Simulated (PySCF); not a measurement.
# C5H10O3Si at 2 levels of theory: results, times and hardware

C5H10O3Si (SMILES C=C[Si]1(OC)OCCO1) has 19 atoms, and is taken here as neutral and with spin multiplicity 1. An NMR calculation at the PBE0/pcSseg-1 level (210 basis functions) finished in 33 s in PySCF, on 1 thread of an Arm Neoverse V2.

Neighbour distances include: Si–O 1.64 to 1.67 Å, Si–C 1.85 Å, C–O 1.40 to 1.41 Å, C–C 1.34 to 1.54 Å. NMR calculations, run with PySCF 2.14.0 (with in-house routines). Settings: pcSseg-1 (210 functions); density fitting. Each one ran with 1 thread of an Arm Neoverse V2.
- KT3: 44 s; mean C shielding 92.9 ppm, mean H shielding 26.80 ppm, HOMO–LUMO gap 4.75 eV
- PBE0 (continuum solvent, dichloromethane): 33 s; mean C shielding 89.7 ppm, mean H shielding 26.56 ppm, HOMO–LUMO gap 7.20 eV

No ratio is drawn from the two times, since the runs differ in settings.

Each time is the wall time of a single run on a host shared with other jobs, which makes it rough. Results belong to these settings; their convergence is not shown here.
